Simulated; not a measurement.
# GaAlSiAsH: results and run times by method

GaAlSiAsH has 5 atoms, and is taken here as neutral and with spin multiplicity 1. A run at the r²SCAN-D4/def2-SVP level (105 basis functions) needed 2.0 s, on 1 thread of an Intel Xeon 6975P-C (Granite Rapids). Every run below took under ten seconds.

Neighbour distances: Si–As 2.18 Å, Al–As 2.50 Å, Ga–Si 2.67 Å. No bond of normal length joins GaAlSiAs and H, which come within 2.27 Å. Single points, run with an electronic-structure code. Each one ran with 1 thread of an Intel Xeon 6975P-C (Granite Rapids).

| Method | Basis | Energy (hartree) | HOMO–LUMO gap (eV) | Wall time | Notes |
| --- | --- | --- | --- | --- | --- |
| r²SCAN-D4 | def2-SVP (105 functions) | −4692.45974 | 1.66 | 2.0 s | no search from other starts |
| HF | STO-3G (55 functions) | −4635.14123 | – | 8.7 s |  |

No cost ratio is given, since the runs differ in settings.

The r²SCAN-D4/def2-SVP run was launched with `dft run input.yaml --threads 1 --pin off --max-ram 2610MiB --events-out events.jsonl --progress --plain --runs-dir runs`.

Times are wall-clock times, each measured once on a host shared with other jobs, which makes it rough. The times of the program are those of a development build of December 2026. Unless noted, its times include a search for a lower state from other starts. Results belong to these settings; their convergence is not shown here.
